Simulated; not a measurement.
# C4H8Se2 at 3 levels of theory: results, times and hardware

C4H8Se2 (SMILES CC1CC[Se][Se]1) has 14 atoms, and is taken here as neutral and with spin multiplicity 1. A run at the CCSD(T)/def2-SVP level (160 basis functions) finished in 64 s, on 4 threads of an Arm Neoverse V1. Every run below took under five minutes.

Neighbour distances: Se–Se 2.39 Å, C–Se 2.00 Å, C–C 1.52 to 1.53 Å, C–H 1.11 Å. Single points, computed with an electronic-structure code. Hardware for each run: 4 threads of an Arm Neoverse V1.
- MP2 (def2-TZVPP, 332 functions; 22 frozen orbitals): 13 s; energy −4957.11657 hartree, correlation energy −1.23756 hartree
- CCSD(T) (def2-SVP, 160 functions; 22 frozen orbitals): 64 s; energy −4956.23516 hartree, correlation energy −1.12282 hartree

No ratio is drawn from the two times, since the runs differ in settings.

Another geometry was used too. Neighbour distances: Se–Se 2.34 Å, C–Se 1.98 to 2.01 Å, C–C 1.51 to 1.52 Å, C–H 1.09 to 1.10 Å. Single point, run with an electronic-structure code. Settings: def2-SVP (160 functions); no search from other starts. r²SCAN-D4 took 2.5 s on 4 threads of an Arm Neoverse V1. Result: energy −4959.55735 hartree.

The CCSD(T)/def2-SVP run was launched with `dft run input.yaml --threads 4 --pin off --max-ram 7830MiB --events-out events.jsonl --progress --plain --runs-dir runs`.

Each time is the wall time of a single run on a host shared with other jobs, which makes it rough. The program was a development build of December 2026, and later builds may differ in speed. Unless noted, its times include a search for a lower state from other starts. The results hold for the settings shown, and need not be converged.
